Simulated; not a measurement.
The cost of calculations on CH5BrOSi

CH5BrOSi (SMILES CO[SiH2]Br) has 9 atoms, and is taken here as neutral and with spin multiplicity 1. A run at the CCSD(T)/def2-TZVPP level (222 basis functions) took 62 s, on 4 threads of an Intel Xeon Platinum 8488C (Sapphire Rapids). Every run below took under five minutes.

Neighbour distances include: Si–Br 2.23 Å, Si–O 1.63 Å, C–O 1.41 Å, Si–H 1.47 to 1.48 Å. Single points, computed with an electronic-structure code. Each run used 4 threads of an Intel Xeon Platinum 8488C (Sapphire Rapids).

Method     Basis                       Energy (hartree)  Correlation energy (hartree)  HOMO–LUMO gap (eV)  Dipole (D)  Wall time  Notes
BLYP-D4    def2-TZVPP (222 functions)  −2980.11959       –                             6.45                –           1.9 s
revPBE-D4  def2-TZVPP (222 functions)  −2979.81780       –                             6.54                –           1.7 s
B97M-V     def2-TZVPP (222 functions)  −2979.56314       –                             7.14                –           5.5 s
r²SCAN-D4  def2-TZVPP (222 functions)  −2980.02101       –                             7.22                1.60        3.0 s      also forces
HSE06-D4   def2-TZVPP (222 functions)  −2979.56846       –                             7.87                –           2.4 s
LC-ωPBE    def2-TZVPP (222 functions)  −2979.61050       –                             13.56               –           1.9 s
PBE0-D4    def2-TZVPP (222 functions)  −2979.57695       –                             8.65                –           2.5 s
B2PLYP     def2-TZVPP (222 functions)  −2979.53307       –                             –                   –           3.1 s      16 frozen orbitals
MP2        def2-QZVPP (423 functions)  −2978.37075       −1.16706                      –                   –           13 s       16 frozen orbitals
RPA@PBE    def2-TZVPP (222 functions)  −2978.38443       −1.30065                      –                   –           3.5 s      16 frozen orbitals
CCSD(T)    def2-TZVPP (222 functions)  −2978.01102       −0.87184                      –                   –           62 s       16 frozen orbitals

On like hardware and at like settings, B2PLYP/def2-TZVPP took about 1.7 times as long as BLYP-D4/def2-TZVPP, RPA@PBE/def2-TZVPP about 1.9 times and CCSD(T)/def2-TZVPP about 33 times. No ratio to BLYP-D4/def2-TZVPP is drawn for r²SCAN-D4/def2-TZVPP or MP2/def2-QZVPP, since the runs differ in settings.

The CCSD(T)/def2-TZVPP run was launched with:
    dft run in.yaml --threads 4 --pin off --events-out ev --progress --plain --max-ram 10444MiB

Times are wall-clock times, each measured once on a host shared with other jobs, which makes it rough. The times of the program are those of a development build of December 2026. Unless noted, its times include a search for a lower state from other starts. Results belong to these settings; their convergence is not shown here.
